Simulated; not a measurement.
# How long does r²SCAN take for LiNH6O6?

The system is a periodic cell of composition LiNH6O6. A run at the r²SCAN level (28 atoms, 4×4×4 k mesh) took 85 s, on 1 thread of an Arm Neoverse V1.

Cell: 28 atoms, space group Cmcm, edges of 7.209, 7.209 and 5.999 Å, angles of 90°, 90° and 123.7°, 9.26 Å³ per atom. Single points with forces, stress, populations and field gradients, computed with an electronic-structure code. Settings: a 4×4×4 k mesh; no spin polarisation. Hardware for each run: 1 thread of an Arm Neoverse V1.

| Method | Basis | Gap (eV) | Pressure (GPa) | Largest force (eV/Å) | Wall time | Notes |
| --- | --- | --- | --- | --- | --- | --- |
| PBE | PAW, 420 eV | 3.39 | 0.7 | 0.006 | 44 s |  |
| r²SCAN | PAW, 500 eV | 3.89 | −2.8 | 0.654 | 85 s | also fields on a grid |

No ratio is drawn from the two times, since the runs differ in settings.

The r²SCAN run was launched with `dft run input.yaml --threads 1 --pin off --max-ram 3072MiB --backend cpu --events-out ev --progress --plain --runs-dir out`.

Each time is the wall time of a single run on a shared host, where other jobs can slow it. The times of the program are those of a development build of December 2026. Gaps are read on the k mesh, which can miss the band edges. Results belong to these settings; their convergence is not shown here.
